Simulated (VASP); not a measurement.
W12SeS23 at 2 levels of theory: results, times and hardware

The system is a supercell of composition W12SeS23. A run at the r²SCAN level (36 atoms, 4×3×2 k mesh) took 5.7 min in VASP, on one NVIDIA H100 GPU and 1 MPI rank on an Intel Xeon Platinum 8481C (Sapphire Rapids).

Cell: 36 atoms, edges of 6.360, 9.540 and 12.500 Å, angles of 90°, 90° and 120°, 18.24 Å³ per atom. Single points with forces and stress, run with VASP 6.6.1. Settings: plane waves to 520 eV with PAW (S, Se, W_sv); a 4×3×2 k mesh; no spin polarisation. Hardware for each run: one NVIDIA H100 GPU and 1 MPI rank on an Intel Xeon Platinum 8481C (Sapphire Rapids).

Method  Gap (eV)  Pressure (GPa)  Largest force (eV/Å)  Wall time  Notes
PBE     1.09      2.0             0.047                 2.9 min    also fields on a grid
r²SCAN  1.20      0.1             0.290                 5.7 min    also field gradients

No cost ratio is given, since the runs differ in settings. From PBE to r²SCAN the gap goes from 1.09 to 1.20 eV. The time of r²SCAN includes a first step with PBE, which took 85 s.

Each step of the r²SCAN run was launched with:
    mpirun -np 1 vasp_std > vasp.out

Times are wall-clock times, each measured once on a shared host, where other jobs can slow it. Gaps lie between the cell's highest filled and lowest empty level on the k mesh. The results hold for the settings shown, and need not be converged.
